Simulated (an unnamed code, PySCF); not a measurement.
# C4H6B at 7 levels of theory: results, times and hardware

C4H6B (SMILES CBc1c[cH+]1) has 11 atoms, and is taken here with a charge of +1 and with spin multiplicity 1. A run at the CCSD(T)/def2-SVP level (100 basis functions) finished in the unnamed code, on 2 threads of an Intel Xeon at 2.7 GHz.

Neighbour distances: C–C 1.35 to 1.41 Å, B–C 1.50 to 1.55 Å, C–H 1.07 to 1.09 Å, B–H 1.17 Å. Single points with forces, run with PySCF 2.14.0. Hardware for each run: 1 thread of an Intel Xeon at 2.5 GHz (Skylake/Cascade Lake).

| Method | Basis | Energy (hartree) | HOMO–LUMO gap (eV) | Wall time | Notes |
| --- | --- | --- | --- | --- | --- |
| BLYP | pcseg-1 (100 functions) | −180.39757 | 4.95 | 93 s |  |
| PBE | 6-311+G** (146 functions) | −180.30549 | 4.92 | 2.6 min |  |
| HF | def2-SVP (100 functions) | −179.19431 | 14.97 | 24 s |  |
| B3LYP | 6-31G* (87 functions) | −180.53083 | 6.99 | 69 s | Cartesian functions |
| PBE0 | pcseg-1 (100 functions) | −180.25066 | 7.33 | 85 s |  |

With matching settings and hardware, PBE0/pcseg-1 took about as long as BLYP/pcseg-1. No ratio to BLYP/pcseg-1 is drawn for B3LYP/6-31G*, since the runs differ in settings.

Another geometry was used too. Neighbour distances: C–C 1.34 to 1.39 Å, B–C 1.54 to 1.55 Å, C–H 1.09 to 1.11 Å, B–H 1.21 Å. Single points, computed with the unnamed code. Each run used 2 threads of an Intel Xeon at 2.7 GHz.

| Method | Basis | Energy (hartree) | Correlation energy (hartree) | Notes |
| --- | --- | --- | --- | --- |
| MP2 | def2-TZVPP (239 functions) | −180.08694 | −0.68774 | 5 frozen orbitals |
| CCSD(T) | def2-SVP (100 functions) | −179.84303 | −0.64290 | 5 frozen orbitals |

The CCSD(T)/def2-SVP run was launched with `dft run input.yaml --threads 2 --pin off --max-ram 4350MiB --events-out events.jsonl --progress --plain --runs-dir runs`.

Times are wall-clock times, each measured once on a shared host, where other jobs can slow it. The results hold for the settings shown, and need not be converged.
